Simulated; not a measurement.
# The cost of calculations on Hf7SnO15

The system is a supercell of composition Hf7SnO15. A run at the HSE06 level (23 atoms, 1×1×1 shifted k mesh) finished in 18 s, on one NVIDIA H100 GPU and 2 threads of an AMD EPYC 7R13 (Zen 3). Every run below took under a minute.

Cell: 23 atoms, edges of 7.471, 6.784 and 7.336 Å, angles of 63.8°, 65.7° and 61.7°, 12.35 Å³ per atom. Single points with forces, run with an electronic-structure code. Settings: no spin polarisation. Each one ran with one NVIDIA H100 GPU and 2 threads of an AMD EPYC 7R13 (Zen 3).
- PBE (plane waves to 420 eV with PAW (an earlier set); 2×2×2 shifted mesh): 3.5 s; gap 1.76 eV, largest force 0.265 eV/Å
- r²SCAN (plane waves to 500 eV with PAW (an earlier set); 1×1×1 shifted mesh): 3.3 s; gap 2.29 eV, largest force 0.234 eV/Å
- HSE06 (plane waves to 420 eV with PAW (an earlier set); 1×1×1 shifted mesh): 18 s; gap 2.99 eV, largest force 0.431 eV/Å

No ratio to PBE is drawn for r²SCAN or HSE06, since the runs differ in settings. At one k point in this cell, the results of HSE06 may be off.

Times are wall-clock times, each measured once on a shared host, where other jobs can slow it. Other jobs may have used the GPU too. The program was a development build of December 2026, and later builds may differ in speed. Gaps lie between the cell's highest filled and lowest empty level on the k mesh. The 1×1×1 mesh is coarse, and a denser one would cost more. Results belong to these settings; their convergence is not shown here.
